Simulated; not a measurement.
# C3H7F3OSi: results and run times by method

C3H7F3OSi (SMILES CCOC(F)[SiH](F)F) has 15 atoms, and is taken here as neutral and with spin multiplicity 3, which need not be its ground state. A run at the PBE0/def2-SVPD level (232 basis functions) finished in 20 s, on 4 threads of an Arm Neoverse V1. Every run below took under a minute.

Neighbour distances include: Si–F 1.63 Å, Si–C 1.90 Å, C–F 1.41 Å, C–O 1.38 to 1.44 Å. Single point, run with an electronic-structure code. Settings: def2-SVPD (232 functions); unrestricted. PBE0 took 20 s on 4 threads of an Arm Neoverse V1. Result: energy −781.56901 hartree.

Another geometry was used too. Neighbour distances include: Si–F 1.60 Å, Si–C 1.91 Å, C–F 1.40 Å, C–O 1.37 to 1.43 Å. Single point, computed with an electronic-structure code. Settings: def2-SVP (151 functions); unrestricted; no search from other starts. r²SCAN-D4 took 6.3 s on 4 threads of an Arm Neoverse V1. Result: energy −781.89780 hartree.

The PBE0/def2-SVPD run was launched with `dft run input.yaml --threads 4 --pin off --max-ram 7830MiB --events-out events.jsonl --progress --plain --runs-dir runs`.

Times are wall-clock times, each measured once on a host shared with other jobs, which makes it rough. The program was a development build of December 2026, and later builds may differ in speed. Unless noted, its times include a search for a lower state from other starts. The results hold for the settings shown, and need not be converged.
